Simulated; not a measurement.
What PBE and CCSD(T) cost for AlSiNH7

AlSiNH7 has 10 atoms, and is taken here with a charge of +1 and with spin multiplicity 1. A run at the CCSD(T)/def2-TZVPP level (213 basis functions) finished in 48 s, on 2 threads of an Arm Neoverse V2.

Neighbour distances include: Al–Si 2.33 Å, Si–N 1.90 Å, Al–N 1.98 Å, Si–H 1.48 Å. No bond of normal length joins AlSiNH5 and H2, which come within 2.05 Å. Single points, run with an electronic-structure code. Settings: def2-TZVPP (213 functions). Each one ran with 2 threads of an Arm Neoverse V2.

Method     Energy (hartree)  Correlation energy (hartree)  HOMO–LUMO gap (eV)  Wall time  Notes
PBE-D4     −590.28999        –                             –                   2.2 s
r²SCAN-D4  −590.56352        –                             –                   4.9 s
B3LYP-D4   −590.71127        –                             –                   2.9 s
PBE0-D4    −590.34852        –                             6.14                3.0 s
ωB97M-V    −590.56995        –                             –                   10 s
CCSD(T)    −589.65540        −0.49434                      –                   48 s       11 frozen orbitals

On like hardware and at like settings, r²SCAN-D4 took about 2.2 times as long as PBE-D4, ωB97M-V about 4.5 times and CCSD(T) about 22 times.

The CCSD(T) run was launched with:
    dft run in.yaml --threads 2 --pin off --events-out ev --progress --plain --max-ram 4352MiB

Each time is the wall time of a single run on a shared host, where other jobs can slow it. The times of the program are those of a development build of December 2026. Unless noted, its times include a search for a lower state from other starts. Results belong to these settings; their convergence is not shown here.
